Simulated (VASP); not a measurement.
Timings for KTiO2F: PBEsol and r²SCAN

The system is a crystal of composition KTiO2F. A relaxation of cell and atoms at the r²SCAN level (5 atoms, 7×7×6 k mesh) took 10 min in VASP, with 1 MPI rank on an Intel Xeon.

Starting cell: 5 atoms, space group P4/mmm, edges of 3.876, 3.876 and 4.185 Å, angles of 90°, 12.57 Å³ per atom. Relaxations of cell and atoms, computed with VASP 6.6.1. Settings: no spin polarisation. Hardware for each run: 1 MPI rank on an Intel Xeon.

Method  Basis                            k mesh    Relaxed volume (Å³/atom)  Gap (eV)  Wall time
PBEsol  PAW (F, K_sv, O, Ti_sv), 600 eV  11×11×11  12.11                     0.97      8.9 min
r²SCAN  PAW (F, K_sv, O, Ti_sv), 660 eV  7×7×6     12.23                     1.40      10 min

No ratio is drawn from the two times, since the runs differ in settings. The time of r²SCAN includes a first relaxation with PBE, which took 2.5 min.

Each step of the r²SCAN run was launched with:
    mpirun -np 1 vasp_std > vasp.out

Each time is the wall time of a single run on a host shared with other jobs, which makes it rough. Gaps are read on the k mesh, which can miss the band edges. Results belong to these settings; their convergence is not shown here.
